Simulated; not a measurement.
# How long does CCSD(T) take for C3H5BN2?

C3H5BN2 (SMILES Bc1cnc[nH]1) has 11 atoms, and is taken here as neutral and with spin multiplicity 1. A run at the CCSD(T)/def2-SVP level (109 basis functions) finished in 5.7 s, on 2 threads of an Intel Xeon 6975P-C (Granite Rapids).

Neighbour distances include: C–N 1.33 to 1.40 Å, C–C 1.41 Å, B–C 1.51 Å, N–H 1.01 Å. Single points, computed with an electronic-structure code. Each one ran with 2 threads of an Intel Xeon 6975P-C (Granite Rapids).

| Method | Basis | Energy (hartree) | Correlation energy (hartree) | Wall time | Notes |
| --- | --- | --- | --- | --- | --- |
| MP2 | def2-TZVPP (256 functions) | −251.15058 | −0.97333 | 3.9 s | 6 frozen orbitals |
| CCSD(T) | def2-SVP (109 functions) | −250.76427 | −0.86689 | 5.7 s | 6 frozen orbitals |

No cost ratio is given, since the runs differ in settings.

Another geometry was used too. Neighbour distances include: C–N 1.31 to 1.38 Å, C–C 1.39 Å, B–C 1.51 Å, N–H 1.01 Å. Single point, run with an electronic-structure code. Settings: def2-SVP (109 functions); no search from other starts. r²SCAN-D4 took 1.0 s on 2 threads of an Intel Xeon 6975P-C (Granite Rapids). Result: energy −251.33530 hartree, HOMO–LUMO gap 4.06 eV.

The CCSD(T)/def2-SVP run was launched with `dft run input.yaml --threads 2 --pin off --max-ram 5220MiB --events-out events.jsonl --progress --plain --runs-dir runs`.

Times are wall-clock times, each measured once on a host shared with other jobs, which makes it rough. The program was a development build of December 2026, and later builds may differ in speed. Unless noted, its times include a search for a lower state from other starts. Results belong to these settings; their convergence is not shown here.
